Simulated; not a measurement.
# Si2NH3IF at 4 levels of theory: results, times and hardware

Si2NH3IF (SMILES F[SiH2]N[Si]I) has 8 atoms, and is taken here as neutral and with spin multiplicity 1. A run at the CCSD(T)/def2-SVP level (105 basis functions) took 12 s, on 2 threads of an Arm Neoverse V1.

Neighbour distances include: Si–I 2.55 Å, Si–F 1.62 Å, Si–N 1.74 to 1.75 Å, Si–H 1.48 Å. Single points, computed with an electronic-structure code. Settings: core potential. Each run used 2 threads of an Arm Neoverse V1.

| Method | Basis | Energy (hartree) | Correlation energy (hartree) | HOMO–LUMO gap (eV) | Dipole (D) | Wall time | Notes |
| --- | --- | --- | --- | --- | --- | --- | --- |
| PBE0 | def2-TZVPD (249 functions) | −1032.92618 | – | 4.80 | 2.51 | 13 s | also forces |
| MP2 | def2-TZVPP (238 functions) | −1031.56740 | −1.17156 | – | – | 7.2 s | 16 frozen orbitals |
| CCSD(T) | def2-SVP (105 functions) | −1030.67736 | −0.70055 | – | – | 12 s | 16 frozen orbitals |

No ratio to PBE0/def2-TZVPD is drawn for MP2/def2-TZVPP or CCSD(T)/def2-SVP, since the runs differ in settings.

Another geometry was used too. Neighbour distances include: Si–I 2.52 Å, Si–F 1.61 Å, Si–N 1.73 Å, Si–H 1.45 Å. Single point, run with an electronic-structure code. Settings: def2-SVP (105 functions); no search from other starts; core potential. r²SCAN-D4 took 2.2 s on 2 threads of an Arm Neoverse V1. Result: energy −1032.89337 hartree.

The CCSD(T)/def2-SVP run was launched with `dft run input.yaml --threads 2 --pin off --max-ram 4350MiB --events-out events.jsonl --progress --plain --runs-dir runs`.

Each time is the wall time of a single run on a shared host, where other jobs can slow it. The program was a development build of December 2026, and later builds may differ in speed. Unless noted, its times include a search for a lower state from other starts. The results hold for the settings shown, and need not be converged.
